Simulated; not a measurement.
# CF2MgO: results and run times by method

CF2MgO (SMILES O=[C+][Mg-]([F])[F]) has 5 atoms, and is taken here as neutral and with spin multiplicity 3, which need not be its ground state. A run at the PBE0/def2-TZVPD level (192 basis functions) needed 88 s, on 1 thread of an AMD EPYC (Zen 3). Every run below took under five minutes.

Neighbour distances: Mg–F 1.77 Å, Mg–C 2.40 Å, C–O 1.12 Å. Single point, run with an electronic-structure code. Settings: def2-TZVPD (192 functions); unrestricted. PBE0 took 88 s on 1 thread of an AMD EPYC (Zen 3). Result: energy −512.70845 hartree.

Another geometry was used too. Neighbour distances: Mg–F 1.71 Å, Mg–C 2.15 Å, C–O 1.11 Å. Single point, run with an electronic-structure code. Settings: def2-SVP (74 functions); unrestricted; no search from other starts. r²SCAN-D4 took 10 s on 1 thread of an AMD EPYC (Zen 3). Result: energy −512.50120 hartree.

The PBE0/def2-TZVPD run was launched with `dft run input.yaml --threads 1 --pin off --max-ram 2610MiB --events-out events.jsonl --progress --plain --runs-dir runs`.

Times are wall-clock times, each measured once on a host shared with other jobs, which makes it rough. The times of the program are those of a development build of December 2026. Unless noted, its times include a search for a lower state from other starts. The results hold for the settings shown, and need not be converged.
